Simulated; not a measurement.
How long does CCSD(T) take for C3H6FNSi?

C3H6FNSi (SMILES FC1=NCC[SiH2]1) has 12 atoms, and is taken here as neutral and with spin multiplicity 1. A run at the CCSD(T)/def2-TZVPP level (281 basis functions) took 4.9 min, on 4 threads of an Arm Neoverse V1. Every run below took under ten minutes.

Neighbour distances include: Si–C 1.87 to 1.89 Å, C–F 1.34 Å, C–N 1.25 to 1.45 Å, C–C 1.55 Å. Single points, computed with an electronic-structure code. Hardware for each run: 4 threads of an Arm Neoverse V1.

Method     Basis                       Energy (hartree)  Correlation energy (hartree)  HOMO–LUMO gap (eV)  Dipole (D)  Wall time  Notes
LDA        def2-TZVPP (281 functions)  −558.79450        –                             4.71                –           1.6 s
BLYP-D4    def2-TZVPP (281 functions)  −562.05797        –                             4.80                –           2.6 s
B97M-V     def2-TZVPP (281 functions)  −562.00259        –                             5.41                –           11 s
r²SCAN-D4  def2-TZVPP (281 functions)  −561.95343        –                             5.23                3.02        6.5 s      also forces
HSE06-D4   def2-TZVPP (281 functions)  −561.68547        –                             6.45                –           4.1 s
LC-ωPBE    def2-TZVPP (281 functions)  −561.85963        –                             12.36               –           3.4 s
PBE0-D4    def2-TZVPP (281 functions)  −561.70617        –                             7.24                –           3.9 s
PBE-QIDH   def2-TZVPP (281 functions)  −561.57189        –                             –                   –           8.5 s      10 frozen orbitals
MP2        def2-QZVPP (535 functions)  −561.17156        −1.13263                      –                   –           34 s       10 frozen orbitals
RPA@PBE    def2-TZVPP (281 functions)  −561.64861        −1.70464                      –                   –           7.5 s      10 frozen orbitals
CCSD(T)    def2-TZVPP (281 functions)  −561.15747        −1.13954                      –                   –           4.9 min    10 frozen orbitals

At the same numerical settings on the same kind of machine, PBE-QIDH/def2-TZVPP took about 5.2 times as long as LDA/def2-TZVPP, RPA@PBE/def2-TZVPP about 4.6 times and CCSD(T)/def2-TZVPP about 180 times. No ratio to LDA/def2-TZVPP is drawn for r²SCAN-D4/def2-TZVPP or MP2/def2-QZVPP, since the runs differ in settings.

The CCSD(T)/def2-TZVPP run was launched with:
    dft run in.yaml --threads 4 --pin off --events-out ev --progress --plain --max-ram 10444MiB

Times are wall-clock times, each measured once on a host shared with other jobs, which makes it rough. The program was a development build of December 2026, and later builds may differ in speed. Unless noted, its times include a search for a lower state from other starts. The results hold for the settings shown, and need not be converged.
